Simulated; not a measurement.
# How long does RPA@PBE take for Cu2F2?

Cu2F2 has 4 atoms, and is taken here as neutral and with spin multiplicity 3, which need not be its ground state. A run at the RPA@PBE/def2-TZVP level (152 basis functions) took 4.9 s, on 4 threads of an Arm Neoverse V2, building on an earlier run.

Neighbour distances: Cu–Cu 2.48 Å, Cu–F 1.75 to 1.94 Å. Single points, computed with an electronic-structure code. Settings: unrestricted; no search from other starts. Each one ran with 4 threads of an Arm Neoverse V2.

| Method | Basis | Energy (hartree) | Correlation energy (hartree) | Wall time | Notes |
| --- | --- | --- | --- | --- | --- |
| PBE-D4 | def2-TZVP (152 functions) | −3480.16631 | – | 3.1 s | started from an earlier run |
| revPBE-D4 | def2-TZVP (152 functions) | −3480.57375 | – | 3.0 s | started from an earlier run |
| r²SCAN-D4 | def2-TZVP (152 functions) | −3480.73168 | – | 6.5 s | started from an earlier run |
| HF | 6-31G (72 functions) | −3476.24507 | – | 1.1 s |  |
| CAM-B3LYP-D4 | def2-TZVP (152 functions) | −3480.98270 | – | 6.5 s | started from an earlier run |
| PBE0-D4 | def2-TZVP (152 functions) | −3480.13876 | – | 5.5 s | started from an earlier run |
| r²SCAN0-D4 | def2-TZVP (152 functions) | −3480.58333 | – | 9.0 s | started from an earlier run |
| RPA@PBE | def2-TZVP (152 functions) | −3478.51932 | −1.85784 | 4.9 s | 20 frozen orbitals; started from an earlier run |

No ratio to PBE-D4/def2-TZVP is drawn for the higher levels, because of a start from an earlier run. ⟨S²⟩ of the unrestricted determinant reaches 2.36, against 2.00 for a pure spin state.

The RPA@PBE/def2-TZVP run was launched with `dft run in.yaml --threads 4 --pin off --events-out ev --progress --plain --max-ram 3916MiB`.

Each time is the wall time of a single run on a shared host, where other jobs can slow it. The program was a development build of December 2026, and later builds may differ in speed. Results belong to these settings; their convergence is not shown here.
